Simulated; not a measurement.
# TiNH3: results and run times by method

TiNH3 has 5 atoms, and is taken here as neutral and with spin multiplicity 3, which need not be its ground state. A run at the CCSDT(Q)/def2-SVP level (60 basis functions) took 87 s, on 1 thread of an AMD EPYC 9R45 (Zen 5). Every run below took under five minutes.

Neighbour distances: Ti–N 2.13 Å, N–H 1.02 Å. Single points, run with an electronic-structure code. Settings: def2-SVP (60 functions). Each run used 1 thread of an AMD EPYC 9R45 (Zen 5).

| Method | Energy (hartree) | Correlation energy (hartree) | Wall time | Notes |
| --- | --- | --- | --- | --- |
| PBE | −905.47190 | – | 10 s | unrestricted |
| B97M-V | −905.55550 | – | 47 s | unrestricted |
| r²SCAN | −905.70688 | – | 26 s | unrestricted |
| HF | −904.44666 | – | 2.1 s | unrestricted |
| B3LYP | −905.80119 | – | 3.3 s | unrestricted |
| PBE0 | −905.51229 | – | 3.3 s | unrestricted |
| ωB97M-V | −905.69505 | – | 17 s | unrestricted |
| B2PLYP | −905.46690 | – | 6.0 s | 10 frozen orbitals; unrestricted |
| RPA@PBE | −904.83618 | −0.42321 | 14 s | 10 frozen orbitals; unrestricted |
| SC-NEVPT2(10,10) | −904.66103 | – | 28 s | frozen core; restricted open-shell |
| CCSD | −904.69851 | −0.25186 | 22 s | 10 frozen orbitals; unrestricted |
| CCSD(T) | −904.70497 | −0.25832 | 24 s | 10 frozen orbitals; unrestricted |
| CCSDT(Q) | −904.70656 | −0.25991 | 87 s | 10 frozen orbitals; unrestricted |

No ratio to PBE is drawn for the higher levels, because of different settings or searches for a lower state. CCSDT(Q) lies 1.59 millihartree below CCSD(T).

The CCSDT(Q) run was launched with `dft run in.yaml --threads 1 --pin off --events-out ev --progress --plain --max-ram 2393MiB`.

Times are wall-clock times, each measured once on a host shared with other jobs, which makes it rough. The program was a development build of December 2026, and later builds may differ in speed. Unless noted, its times include a search for a lower state from other starts. Results belong to these settings; their convergence is not shown here.
